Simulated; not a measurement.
# The cost of calculations on AlSiHOF

AlSiHOF (SMILES [F].[O][Al][SiH]) has 5 atoms, and is taken here as neutral and with spin multiplicity 2. A run at the r²SCAN-D4/def2-SVP level (69 basis functions) needed 18 s, on 1 thread of an AMD EPYC (Zen 3). Every run below took under a minute.

Neighbour distances: Al–Si 2.40 Å, Al–O 1.59 Å, Si–H 1.52 Å. No bond of normal length joins AlSiHO and F, which come within 1.85 Å. Single points, computed with an electronic-structure code. Settings: unrestricted. Hardware for each run: 1 thread of an AMD EPYC (Zen 3).

| Method | Basis | Energy (hartree) | Wall time | Notes |
| --- | --- | --- | --- | --- |
| r²SCAN-D4 | def2-SVP (69 functions) | −706.95698 | 18 s | no search from other starts |
| HF | STO-3G (29 functions) | −696.87139 | 18 s |  |

No cost ratio is given, since the runs differ in settings. ⟨S²⟩ of the unrestricted determinant reaches 1.72, against 0.75 for a pure spin state. A busy host probably lengthened the run of HF/STO-3G.

The r²SCAN-D4/def2-SVP run was launched with `dft run input.yaml --threads 1 --pin off --max-ram 2610MiB --events-out events.jsonl --progress --plain --runs-dir runs`.

Times are wall-clock times, each measured once on a shared host, where other jobs can slow it. The times of the program are those of a development build of December 2026. Unless noted, its times include a search for a lower state from other starts. Results belong to these settings; their convergence is not shown here.
